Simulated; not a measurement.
# The cost of calculations on C4H7ClOS

C4H7ClOS (SMILES CC(=S)OCCCl) has 14 atoms, and is taken here as neutral and with spin multiplicity 1. A run at the CCSD(T)/def2-SVP level (141 basis functions) finished in 26 s, on 4 threads of an Arm Neoverse V2. Every run below took under a minute.

Neighbour distances include: C–Cl 1.80 Å, C–S 1.64 Å, C–O 1.33 to 1.43 Å, C–C 1.50 to 1.51 Å. Single points, computed with an electronic-structure code. Hardware for each run: 4 threads of an Arm Neoverse V2.
- MP2 (def2-TZVPP, 337 functions; 15 frozen orbitals): 9.0 s; energy −1088.81098 hartree, correlation energy −1.26745 hartree
- CCSD(T) (def2-SVP, 141 functions; 15 frozen orbitals): 26 s; energy −1088.08286 hartree, correlation energy −1.10005 hartree

No cost ratio is given, since the runs differ in settings.

Another geometry was used too. Neighbour distances include: C–Cl 1.78 Å, C–S 1.63 Å, C–O 1.34 to 1.42 Å, C–C 1.49 to 1.52 Å. Single point, run with an electronic-structure code. Settings: def2-SVP (141 functions); no search from other starts. r²SCAN-D4 took 2.1 s on 4 threads of an Arm Neoverse V2. Result: energy −1089.60776 hartree.

The CCSD(T)/def2-SVP run was launched with `dft run input.yaml --threads 4 --pin off --max-ram 7830MiB --events-out events.jsonl --progress --plain --runs-dir runs`.

Each time is the wall time of a single run on a shared host, where other jobs can slow it. The times of the program are those of a development build of December 2026. Unless noted, its times include a search for a lower state from other starts. Results belong to these settings; their convergence is not shown here.
